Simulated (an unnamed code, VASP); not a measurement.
# The cost of calculations on Zn3GeO

The system is a crystal of composition Zn3GeO. A run at the r²SCAN level (5 atoms, 10×10×6 shifted k mesh) needed 8.1 min in VASP, with 1 MPI rank on an AMD EPYC (Zen 5).

Starting cell: 5 atoms, space group P4mm, edges of 3.764, 3.764 and 4.843 Å, angles of 90°, 13.72 Å³ per atom. Relaxation of cell and atoms, run with the unnamed code. Settings: plane waves to 420 eV with PAW; a 4×4×4 k mesh; no spin polarisation; PBE on 1 thread of an Arm Neoverse N1. Result: relaxed volume 18.12 Å³/atom, no gap.

Another cell: 5 atoms, space group P4mm, edges of 3.811, 3.811 and 6.374 Å, angles of 90°, 18.52 Å³ per atom. Single point with forces and stress, computed with VASP 6.6.1. Settings: plane waves to 660 eV with PAW (Ge_d, O, Zn); a 10×10×6 shifted k mesh; no spin polarisation. r²SCAN took 8.1 min with 1 MPI rank on an AMD EPYC (Zen 5). Result: no gap, pressure −2.9 GPa, largest force 0.279 eV/Å.

The time of r²SCAN includes a first step with PBE, which took 2.3 min.

Each step of the r²SCAN run was launched with `mpirun -np 1 vasp_std > vasp.out`.

Times are wall-clock times, each measured once on a host shared with other jobs, which makes it rough. The unnamed code was a development build of December 2026. Results belong to these settings; their convergence is not shown here.
